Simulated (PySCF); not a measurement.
# What PBE and B3LYP cost for C3H6ClFSi

C3H6ClFSi (SMILES F[SiH2]CC=CCl) has 12 atoms, and is taken here as neutral and with spin multiplicity 1. An NMR calculation at the B3LYP/pcSseg-1 level (146 basis functions) took 18 s in PySCF, on 1 thread of an Arm Neoverse N1. Every run below took under a minute.

Neighbour distances include: Si–F 1.63 Å, C–Cl 1.73 Å, Si–C 1.88 Å, C–C 1.34 to 1.49 Å. NMR calculations, run with PySCF 2.14.0 (with in-house routines). Settings: pcSseg-1 (146 functions); density fitting. Hardware for each run: 1 thread of an Arm Neoverse N1.

| Method | Mean C shielding (ppm) | Mean H shielding (ppm) | HOMO–LUMO gap (eV) | Wall time |
| --- | --- | --- | --- | --- |
| BP86 | 85.6 | 26.79 | 4.81 | 27 s |
| PBE | 86.0 | 26.71 | 4.80 | 26 s |
| B3LYP | 83.6 | 27.06 | 6.46 | 18 s |
| PBE0 | 89.7 | 26.88 | 6.88 | 18 s |
| WP04 | 76.7 | 27.54 | 5.97 | 18 s |

With matching settings and hardware, PBE0 took about 0.70 times as long as PBE. A ratio under one can come from fewer iterations or a quieter host.

Each time is the wall time of a single run on a host shared with other jobs, which makes it rough. Results belong to these settings; their convergence is not shown here.
